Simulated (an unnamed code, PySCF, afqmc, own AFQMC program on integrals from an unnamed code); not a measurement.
# TiCl3 at 16 levels of theory: results, times and hardware

TiCl3 has 4 atoms, and is taken here as neutral and with spin multiplicity 2.

Neighbour distances: Ti–Cl 2.19 Å. Single points, computed with the unnamed code. Settings: unrestricted; no search from other starts. Each one ran with 4 threads of an Arm Neoverse V1.

| Method | Basis | Energy (hartree) | Correlation energy (hartree) | Wall time | Notes |
| --- | --- | --- | --- | --- | --- |
| BLYP-D4 | def2-TZVP (156 functions) | −2230.35138 | – | 2.8 s | started from an earlier run |
| PBE-D4 | def2-TZVP (156 functions) | −2229.53732 | – | 2.8 s | started from an earlier run |
| B97M-V | def2-TZVP (156 functions) | −2229.74628 | – | 11 s | started from an earlier run |
| r²SCAN-D4 | def2-TZVP (156 functions) | −2230.20042 | – | 7.5 s | started from an earlier run |
| HF | 6-31G (66 functions) | −2226.97442 | – | 0.70 s |  |
| HSE06-D4 | def2-TZVP (156 functions) | −2229.62865 | – | 6.5 s | started from an earlier run |
| ωB97M-V | def2-TZVP (156 functions) | −2230.18331 | – | 40 s | started from an earlier run |
| ωB97X-V | def2-TZVP (156 functions) | −2229.97611 | – | 30 s | started from an earlier run |
| B2PLYP | def2-TZVP (156 functions) | −2229.74185 | – | 8.0 s | 20 frozen orbitals; started from an earlier run |
| RPA@PBE | def2-TZVP (156 functions) | −2228.51808 | −1.43539 | 4.2 s | 20 frozen orbitals; started from an earlier run |
| CCSD(T) | def2-TZVP (156 functions) | −2228.15411 | −0.96460 | 96 s | 20 frozen orbitals; started from an earlier run |

No ratio to PBE-D4/def2-TZVP is drawn for the higher levels, because of different settings or a start from an earlier run.

Another geometry was used too. Neighbour distances: Ti–Cl 2.18 Å. Single point, run with afqmc (an in-house AFQMC program). Settings: def2-TZVP (156 functions); unrestricted; 25 correlated electrons; integrals made beforehand. AFQMC/CISD (phaseless, with the CISD trial state; statistical error 0.76 millihartree) result: energy −2227.91935 hartree.

Neighbour distances: Ti–Cl 2.19 Å. Single points, computed with PySCF 2.14.0. Settings: unrestricted; density fitting. Hardware for each run: 2 threads of an Intel Xeon 6975P-C (Granite Rapids).

| Method | Basis | Energy (hartree) | Correlation energy (hartree) | Notes |
| --- | --- | --- | --- | --- |
| PBE-D4 | def2-TZVPP (190 functions) | −2229.54021 | – |  |
| r²SCAN-D4 | def2-TZVPP (190 functions) | −2230.20402 | – |  |
| PBE0-D4 | def2-TZVPP (190 functions) | −2229.66328 | – |  |
| PBE-QIDH | def2-TZVPP (190 functions) | −2229.29240 | – | 20 frozen orbitals |
| MP2 | def2-TZVPP (190 functions) | −2228.11122 | −0.91595 | 20 frozen orbitals |
| CCSD(T) | def2-TZVP (156 functions) | −2228.15521 | −0.96564 | 20 frozen orbitals |

Neighbour distances at the start: Ti–Cl 2.29 to 2.34 Å. Geometry optimisation, computed with the unnamed code. Settings: def2-SVP (85 functions); unrestricted. PBE0 took 41 s on one NVIDIA H100 GPU and 2 threads of an AMD EPYC 7R13 (Zen 3). Result: energy −2229.06710 hartree, dipole 0.01 D.

The AFQMC/CISD/def2-TZVP run was launched with `afqmc ham --method phaseless --trial cisd --walkers 500 --populations 10 --least-time 60 --time-step 0.005 --steps-per-block 50 --equilibration-blocks 40 --max-blocks 4000 --target-error 0.0003 --factor-cut 1e-05 --start spin_pure --seed 8570 --release-times 0.24,0.48,0.8,1.2 --release-step 0.04 --release-every 5 --taylor-order 6`.

Each time is the wall time of a single run on a host shared with other jobs, which makes it rough. Other jobs may have used the GPU too. The times of the unnamed code are those of a development build of December 2026. Unless noted, its times include a search for a lower state from other starts. The results hold for the settings shown, and need not be converged.
